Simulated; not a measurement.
# The cost of calculations on C6Nb

C6Nb has 7 atoms, and is taken here as neutral and with spin multiplicity 2. A run at the PBE-QIDH/def2-TZVP level (226 basis functions) finished in 25 s, on 4 threads of an Arm Neoverse V2, building on an earlier run. Every run below took under a minute.

Neighbour distances: Nb–C 2.17 to 2.29 Å, C–C 1.29 to 1.37 Å. Single points, computed with an electronic-structure code. Settings: def2-TZVP (226 functions); unrestricted; no search from other starts; core potential; started from an earlier run. Each run used 4 threads of an Arm Neoverse V2.
- PBE-D4 (also forces): 16 s; energy −285.11818 hartree, dipole 0.90 D
- r²SCAN-D4: 27 s; energy −285.27076 hartree
- HF: 10 s; energy −283.34166 hartree
- PBE0-D4: 20 s; energy −285.07693 hartree
- PBE-QIDH (6 frozen orbitals): 25 s; energy −284.93843 hartree

No ratio to PBE-D4 is drawn for r²SCAN-D4, PBE0-D4 or PBE-QIDH, since the runs differ in settings. ⟨S²⟩ of the unrestricted determinant reaches 2.49, against 0.75 for a pure spin state.

The PBE-QIDH run was launched with `dft run in.yaml --threads 4 --pin off --events-out ev --progress --plain --max-ram 4787MiB`.

Each time is the wall time of a single run on a shared host, where other jobs can slow it. The times of the program are those of a development build of December 2026. The results hold for the settings shown, and need not be converged.
